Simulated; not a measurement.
# How long does CCSD(T) take for C3H2FSn?

C3H2FSn (SMILES C=C=[C]=[Sn][F]) has 7 atoms, and is taken here as neutral and with spin multiplicity 2. A run at the CCSD(T)/def2-SVP level (92 basis functions) took 19 s, on 2 threads of an Intel Xeon 6975P-C (Granite Rapids). Every run below took under a minute.

Neighbour distances: Sn–F 1.96 Å, Sn–C 2.15 Å, C–C 1.25 to 1.36 Å, C–H 1.09 Å. Single points, run with an electronic-structure code. Settings: unrestricted; core potential. Hardware for each run: 2 threads of an Intel Xeon 6975P-C (Granite Rapids).

| Method | Basis | Energy (hartree) | Correlation energy (hartree) | Dipole (D) | Wall time | Notes |
| --- | --- | --- | --- | --- | --- | --- |
| PBE0 | def2-TZVPD (225 functions) | −429.45839 | – | 3.06 | 8.7 s | also forces |
| MP2 | def2-TZVPP (202 functions) | −428.57133 | −0.96642 | – | 6.9 s | 8 frozen orbitals |
| CCSD(T) | def2-SVP (92 functions) | −428.01647 | −0.68174 | – | 19 s | 8 frozen orbitals |

No ratio to PBE0/def2-TZVPD is drawn for MP2/def2-TZVPP or CCSD(T)/def2-SVP, since the runs differ in settings. ⟨S²⟩ of the unrestricted determinant reaches 1.02, against 0.75 for a pure spin state.

Another geometry was used too. Neighbour distances: Sn–F 2.07 Å, Sn–C 2.19 Å, C–C 1.25 to 1.34 Å, C–H 1.08 Å. Single point, computed with an electronic-structure code. Settings: def2-SVP (92 functions); unrestricted; no search from other starts; core potential. r²SCAN-D4 took 1.9 s on 2 threads of an Intel Xeon 6975P-C (Granite Rapids). Result: energy −429.38947 hartree.

The CCSD(T)/def2-SVP run was launched with `dft run input.yaml --threads 2 --pin off --max-ram 4350MiB --events-out events.jsonl --progress --plain --runs-dir runs`.

Times are wall-clock times, each measured once on a host shared with other jobs, which makes it rough. The program was a development build of December 2026, and later builds may differ in speed. Unless noted, its times include a search for a lower state from other starts. Results belong to these settings; their convergence is not shown here.
